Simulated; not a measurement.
# KP2H3Br: results and run times by method

KP2H3Br has 7 atoms, and is taken here with a charge of −1 and with spin multiplicity 1. A run at the CCSD(T)/def2-SVP level (107 basis functions) finished in 17 s, on 1 thread of an Intel Xeon at 2.7 GHz. Every run below took under a minute.

Neighbour distances: K–Br 2.93 Å, K–P 3.00 to 3.46 Å, P–P 2.09 Å, P–H 1.38 to 1.41 Å. Single points, computed with an electronic-structure code. Settings: def2-SVP (107 functions). Each run used 1 thread of an Intel Xeon at 2.7 GHz.

| Method | Energy (hartree) | Correlation energy (hartree) | Wall time | Notes |
| --- | --- | --- | --- | --- |
| PBE | −3857.17943 | – | 2.7 s |  |
| B97M-V | −3857.33613 | – | 16 s |  |
| B3LYP | −3858.19276 | – | 4.2 s |  |
| LC-ωPBE | −3857.40778 | – | 3.9 s |  |
| PBE0-D4 | −3857.39377 | – | 4.2 s |  |
| B2PLYP | −3857.24945 | – | 6.6 s | 24 frozen orbitals |
| MP2 | −3854.83451 | −0.53198 | 2.4 s | 24 frozen orbitals |
| RPA@PBE | −3855.13116 | −0.86002 | 6.6 s | 24 frozen orbitals |
| CCSD(T) | −3854.89091 | −0.58838 | 17 s | 24 frozen orbitals |

At the same numerical settings on the same kind of machine, PBE0-D4 took about 1.6 times as long as PBE, B2PLYP about 2.5 times and RPA@PBE about 2.5 times. No ratio to PBE is drawn for some of the others, because of different settings or possibly different loads on the hosts. MP2 gives 90 % of the correlation energy of CCSD(T).

The CCSD(T) run was launched with `dft run in.yaml --threads 1 --pin off --max-ram 2610MiB --events-out events.jsonl --progress --plain --runs-dir runs`.

Each time is the wall time of a single run on a shared host, where other jobs can slow it. The program was a development build of December 2026, and later builds may differ in speed. Unless noted, its times include a search for a lower state from other starts. Results belong to these settings; their convergence is not shown here.
